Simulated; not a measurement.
# Timings for GaH2S2F: r²SCAN, CCSD(T) and more

GaH2S2F has 6 atoms, and is taken here as neutral and with spin multiplicity 1. A run at the CCSD(T)/def2-SVP level (92 basis functions) finished in 3.6 s, on 2 threads of an Arm Neoverse V2. Every run below took under ten seconds.

Neighbour distances include: Ga–S 2.24 to 2.56 Å, Ga–F 1.76 Å, S–S 2.13 Å, Ga–H 1.55 Å. Single points, computed with an electronic-structure code. Each run used 2 threads of an Arm Neoverse V2.

| Method | Basis | Energy (hartree) | Correlation energy (hartree) | Wall time | Notes |
| --- | --- | --- | --- | --- | --- |
| MP2 | def2-TZVPP (191 functions) | −2819.88587 | −0.82933 | 2.9 s | 20 frozen orbitals |
| CCSD(T) | def2-SVP (92 functions) | −2819.10000 | −0.70194 | 3.6 s | 20 frozen orbitals |

No cost ratio is given, since the runs differ in settings.

Another geometry was used too. Neighbour distances include: Ga–S 2.25 to 2.63 Å, Ga–F 1.75 Å, S–S 2.13 Å, Ga–H 1.53 Å. Single point, computed with an electronic-structure code. Settings: def2-SVP (92 functions); no search from other starts. r²SCAN-D4 took 1.5 s on 2 threads of an Arm Neoverse V2. Result: energy −2821.67672 hartree, HOMO–LUMO gap 4.08 eV.

The CCSD(T)/def2-SVP run was launched with `dft run input.yaml --threads 2 --pin off --max-ram 5220MiB --events-out events.jsonl --progress --plain --runs-dir runs`.

Each time is the wall time of a single run on a shared host, where other jobs can slow it. The program was a development build of December 2026, and later builds may differ in speed. Unless noted, its times include a search for a lower state from other starts. Results belong to these settings; their convergence is not shown here.
